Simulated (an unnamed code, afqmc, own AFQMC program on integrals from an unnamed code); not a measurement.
# What PBE and CCSD(T) cost for GeNH3

GeNH3 has 5 atoms, and is taken here as neutral and with spin multiplicity 1. A run at the CCSD(T)/def2-QZVPP level (236 basis functions) needed 26 s in the unnamed code, on one NVIDIA H100 GPU and 1 thread of an AMD EPYC 7R13 (Zen 3).

Neighbour distances: Ge–N 1.89 Å, Ge–H 1.54 Å. Single points, run with the unnamed code.

| Method | Basis | Energy (hartree) | Correlation energy (hartree) | Wall time | Hardware | Notes |
| --- | --- | --- | --- | --- | --- | --- |
| LDA | cc-pVDZ (56 functions) | −2129.70988 | – | 8.0 s | 1 thread, Arm Neoverse V2 | unrestricted |
| PBE | cc-pVDZ (56 functions) | −2132.98379 | – | 25 s | 1 thread, Arm Neoverse V2 | unrestricted |
| r²SCAN | cc-pVDZ (56 functions) | −2133.33637 | – | 77 s | 1 thread, Arm Neoverse V2 | unrestricted |
| HF | cc-pVDZ (56 functions) | −2131.42742 | – | 2.5 s | 1 thread, Arm Neoverse V2 | unrestricted |
| B3LYP | cc-pVDZ (56 functions) | −2133.42426 | – | 25 s | 1 thread, Arm Neoverse V2 | unrestricted |
| BHLYP | cc-pVDZ (56 functions) | −2133.33092 | – | 15 s | 1 thread, Arm Neoverse V2 | unrestricted |
| PBE0 | cc-pVDZ (56 functions) | −2133.04714 | – | 28 s | 1 thread, Arm Neoverse V2 | unrestricted |
| B2PLYP | cc-pVDZ (56 functions) | −2132.89560 | – | 48 s | 1 thread, Arm Neoverse V2 | 15 frozen orbitals; unrestricted |
| MP2 | cc-pVDZ (56 functions) | −2131.57043 | −0.21380 | 9.5 s | 1 thread, Arm Neoverse V2 | 15 frozen orbitals; also forces |
| RPA@PBE | cc-pVDZ (56 functions) | −2131.79791 | −0.41027 | 1.8 min | 1 thread, Arm Neoverse V2 | 15 frozen orbitals; unrestricted |
| CCSD(T) | cc-pVDZ (56 functions) | −2131.62967 | −0.27304 | 8.0 s | 1 thread, Arm Neoverse V2 | 15 frozen orbitals |
| CCSD(T) | def2-QZVPP (236 functions) | −2131.80638 | −0.35016 | 26 s | 1 × NVIDIA H100 + 1 thread, AMD EPYC 7R13 (Zen 3) | 15 frozen orbitals |

No ratio to PBE/cc-pVDZ is drawn for the higher levels, because of different hardware or settings or searches for a lower state. ⟨S²⟩ of the unrestricted determinant reaches 1.01, against 0.00 for a pure spin state. MP2/cc-pVDZ gives 78 % of the correlation energy of CCSD(T)/cc-pVDZ.

The geometry is the same as above. Single point, run with afqmc (an in-house AFQMC program). Settings: cc-pVDZ (56 functions); 12 correlated electrons; integrals made beforehand. AFQMC/HF (phaseless, with the HF trial state; statistical error 1.33 millihartree) result: energy −2131.64097 hartree.

The CCSD(T)/def2-QZVPP run was launched with `dft run in.yaml --threads 1 --pin off --events-out ev --progress --plain --max-ram 16896MiB --backend cuda --devices 0, --max-vram 18GiB`.

Times are wall-clock times, each measured once on a host shared with other jobs, which makes it rough. Other jobs may have used the GPU too. The times of the unnamed code are those of a development build of December 2026. Unless noted, its times include a search for a lower state from other starts. The results hold for the settings shown, and need not be converged.
